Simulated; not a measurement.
# The cost of calculations on NaAlSi2H3Br

NaAlSi2H3Br has 8 atoms, and is taken here as neutral and with spin multiplicity 1. A run at the CCSD(T)/def2-SVP level (116 basis functions) took 14 s, on 2 threads of an Arm Neoverse V1. Every run below took under a minute.

Neighbour distances include: Al–Br 2.42 Å, Na–Br 2.79 Å, Si–Si 2.23 Å, Al–Si 2.34 Å. Single points, computed with an electronic-structure code. Hardware for each run: 2 threads of an Arm Neoverse V1.

| Method | Basis | Energy (hartree) | Correlation energy (hartree) | HOMO–LUMO gap (eV) | Dipole (D) | Wall time | Notes |
| --- | --- | --- | --- | --- | --- | --- | --- |
| PBE0 | def2-TZVPD (248 functions) | −3558.99690 | – | 3.63 | 5.70 | 20 s | also forces |
| MP2 | def2-TZVPP (248 functions) | −3556.63746 | −0.77113 | – | – | 15 s | 25 frozen orbitals |
| CCSD(T) | def2-SVP (116 functions) | −3555.76901 | −0.56027 | – | – | 14 s | 25 frozen orbitals |

No ratio to PBE0/def2-TZVPD is drawn for MP2/def2-TZVPP or CCSD(T)/def2-SVP, since the runs differ in settings.

The CCSD(T)/def2-SVP run was launched with `dft run input.yaml --threads 2 --pin off --max-ram 4350MiB --events-out events.jsonl --progress --plain --runs-dir runs`.

Times are wall-clock times, each measured once on a shared host, where other jobs can slow it. The times of the program are those of a development build of December 2026. Unless noted, its times include a search for a lower state from other starts. The results hold for the settings shown, and need not be converged.
